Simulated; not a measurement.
# How long does CCSD(T) take for C4H3BrN2O?

C4H3BrN2O (SMILES O=Cn1ccc(Br)n1) has 11 atoms, and is taken here as neutral and with spin multiplicity 1. A run at the CCSD(T)/def2-SVP level (145 basis functions) finished in 92 s, on 2 threads of an Arm Neoverse V2. Every run below took under five minutes.

Neighbour distances include: C–Br 1.88 Å, C–O 1.20 Å, N–N 1.36 Å, C–N 1.31 to 1.41 Å. Single points, computed with an electronic-structure code. Hardware for each run: 2 threads of an Arm Neoverse V2.

| Method | Basis | Energy (hartree) | Correlation energy (hartree) | Wall time | Notes |
| --- | --- | --- | --- | --- | --- |
| MP2 | def2-TZVPP (307 functions) | −2911.01412 | −1.52475 | 20 s | 16 frozen orbitals |
| CCSD(T) | def2-SVP (145 functions) | −2910.10543 | −1.31924 | 92 s | 16 frozen orbitals |

No ratio is drawn from the two times, since the runs differ in settings.

Another geometry was used too. Neighbour distances include: C–Br 1.86 Å, C–O 1.19 Å, N–N 1.34 Å, C–N 1.31 to 1.38 Å. Single point, run with an electronic-structure code. Settings: def2-SVP (145 functions); no search from other starts. r²SCAN-D4 took 3.9 s on 2 threads of an Arm Neoverse V2. Result: energy −2912.33871 hartree, HOMO–LUMO gap 4.22 eV.

The CCSD(T)/def2-SVP run was launched with `dft run input.yaml --threads 2 --pin off --max-ram 5220MiB --events-out events.jsonl --progress --plain --runs-dir runs`.

Each time is the wall time of a single run on a shared host, where other jobs can slow it. The program was a development build of December 2026, and later builds may differ in speed. Unless noted, its times include a search for a lower state from other starts. Results belong to these settings; their convergence is not shown here.
